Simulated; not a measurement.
# C6H5NO2: results and run times by method

C6H5NO2 (SMILES N#CC1CC(O)=CC1=O) has 14 atoms, and is taken here as neutral and with spin multiplicity 1. A run at the CCSD(T)/def2-SVP level (151 basis functions) took 1.7 min, on 2 threads of an Arm Neoverse V2. Every run below took under five minutes.

Neighbour distances include: C–O 1.21 to 1.33 Å, C–N 1.16 Å, C–C 1.36 to 1.58 Å, O–H 0.97 Å. Single points, computed with an electronic-structure code. Each one ran with 2 threads of an Arm Neoverse V2.

| Method | Basis | Energy (hartree) | Correlation energy (hartree) | Wall time | Notes |
| --- | --- | --- | --- | --- | --- |
| MP2 | def2-TZVPP (349 functions) | −436.03078 | −1.58580 | 23 s | 9 frozen orbitals |
| CCSD(T) | def2-SVP (151 functions) | −435.32251 | −1.38180 | 1.7 min | 9 frozen orbitals |

No cost ratio is given, since the runs differ in settings.

Another geometry was used too. Neighbour distances include: C–O 1.20 to 1.33 Å, C–N 1.14 Å, C–C 1.34 to 1.55 Å, O–H 0.97 Å. Single point, run with an electronic-structure code. Settings: def2-SVP (151 functions); no search from other starts. r²SCAN-D4 took 4.2 s on 2 threads of an Arm Neoverse V2. Result: energy −436.25566 hartree, HOMO–LUMO gap 4.06 eV.

The CCSD(T)/def2-SVP run was launched with `dft run input.yaml --threads 2 --pin off --max-ram 5220MiB --events-out events.jsonl --progress --plain --runs-dir runs`.

Each time is the wall time of a single run on a host shared with other jobs, which makes it rough. The program was a development build of December 2026, and later builds may differ in speed. Unless noted, its times include a search for a lower state from other starts. Results belong to these settings; their convergence is not shown here.
